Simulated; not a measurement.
Timings for CHNS: PBE, CCSD(T) and more

CHNS (SMILES [C-]#[N+]S) has 4 atoms, and is taken here as neutral and with spin multiplicity 1. A geometry optimisation at the CCSD(T)/cc-pV(T+d)Z level (113 basis functions) took 88 s, on 8 threads of an Intel Xeon 6975P-C (Granite Rapids). Every run below took under five minutes.

Neighbour distances at the start: N–S 1.66 Å, C–N 1.18 Å, S–H 1.34 Å. Geometry optimisations, computed with an electronic-structure code. Settings: cc-pV(T+d)Z (113 functions).

Method   Energy (hartree)  Correlation energy (hartree)  Dipole (D)  Wall time  Hardware                                        Notes
LDA      −489.45762        –                             3.39        3.4 s      4 threads, Arm Neoverse V1
PBE      −491.34469        –                             3.28        4.3 s      4 threads, Arm Neoverse V1
r²SCAN   −491.54264        –                             3.27        6.2 s      4 threads, Arm Neoverse V1
HF       −490.42103        –                             3.03        3.7 s      4 threads, Arm Neoverse V1
B3LYP    −491.64527        –                             3.27        6.0 s      4 threads, Arm Neoverse V1
PBE0     −491.37360        –                             3.23        5.5 s      4 threads, Arm Neoverse V1
B2PLYP   −491.42998        –                             –           23 s       4 threads, Arm Neoverse N1                      7 frozen orbitals
MP2      −490.91870        −0.50052                      –           12 s       4 threads, Arm Neoverse N1                      7 frozen orbitals
CCSD(T)  −490.96863        −0.55031                      –           88 s       8 threads, Intel Xeon 6975P-C (Granite Rapids)  7 frozen orbitals

No ratio to PBE is drawn for the higher levels, because of different hardware or settings or possibly different numbers of steps. Some correlated runs don't start from the lowest Hartree–Fock determinant.

The CCSD(T) run was launched with:
    dft run input.yaml --threads 8 --pin off --max-ram 16384MiB --backend cpu --events-out ev --progress --plain --runs-dir out

Times are wall-clock times, each measured once on a shared host, where other jobs can slow it. The program was a development build of December 2026, and later builds may differ in speed. Unless noted, its times include a search for a lower state from other starts. The results hold for the settings shown, and need not be converged.
